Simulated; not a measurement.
# How long does B3LYP take for AlNH5?

AlNH5 has 7 atoms, and is taken here as neutral and with spin multiplicity 2. A geometry optimisation at the B3LYP/def2-SVP level (57 basis functions) finished in 40 s, on 1 thread of an Arm Neoverse V2. Every run below took under a minute.

Neighbour distances at the start: Al–H 1.57 to 1.59 Å, N–H 1.04 Å. No bond of normal length joins AlH3 and NH2, which come within 2.26 Å. Geometry optimisation, run with an electronic-structure code. Settings: def2-SVP (57 functions); unrestricted. B3LYP took 40 s on 1 thread of an Arm Neoverse V2. Result: energy −300.03427 hartree, dipole 3.15 D.

Neighbour distances at the start: Al–H 1.58 to 1.60 Å, N–H 1.05 Å. No bond of normal length joins AlH3 and NH2, which come within 2.26 Å. Geometry optimisation, computed with an electronic-structure code. Settings: def2-SVP (57 functions); unrestricted. PBE-D4 took 22 s on 1 thread of an Arm Neoverse V2. Result: energy −299.79217 hartree, dipole 3.06 D.

The B3LYP run was launched with `dft run input.yaml --threads 1 --pin off --max-ram 2048MiB --backend cpu --events-out ev --progress --plain --runs-dir out`.

Each time is the wall time of a single run on a host shared with other jobs, which makes it rough. The program was a development build of December 2026, and later builds may differ in speed. Unless noted, its times include a search for a lower state from other starts. The results hold for the settings shown, and need not be converged.
